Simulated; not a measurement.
# GeSi2HClF at 2 levels of theory: results, times and hardware

GeSi2HClF (SMILES F.[Si][Si][Ge][Cl]) has 6 atoms, and is taken here as neutral and with spin multiplicity 2. A run at the r²SCAN-D4/def2-SVP level (105 basis functions) finished in 2.3 s, on 2 threads of an Intel Xeon 6975P-C (Granite Rapids). Every run below took under ten seconds.

Neighbour distances: Ge–Cl 2.37 Å, Ge–Si 2.38 Å, Si–Si 2.21 Å, F–H 0.97 Å. No bond of normal length joins GeSi2Cl and HF, which come within 1.88 Å. Single points, run with an electronic-structure code. Settings: unrestricted. Hardware for each run: 2 threads of an Intel Xeon 6975P-C (Granite Rapids).

| Method | Basis | Energy (hartree) | Wall time | Notes |
| --- | --- | --- | --- | --- |
| r²SCAN-D4 | def2-SVP (105 functions) | −3215.78576 | 2.3 s | no search from other starts |
| HF | STO-3G (51 functions) | −3175.99647 | 2.8 s |  |

No ratio is drawn from the two times, since the runs differ in settings. ⟨S²⟩ of the unrestricted determinant reaches 1.18, against 0.75 for a pure spin state.

The r²SCAN-D4/def2-SVP run was launched with `dft run input.yaml --threads 2 --pin off --max-ram 4350MiB --events-out events.jsonl --progress --plain --runs-dir runs`.

Each time is the wall time of a single run on a host shared with other jobs, which makes it rough. The times of the program are those of a development build of December 2026. Unless noted, its times include a search for a lower state from other starts. Results belong to these settings; their convergence is not shown here.
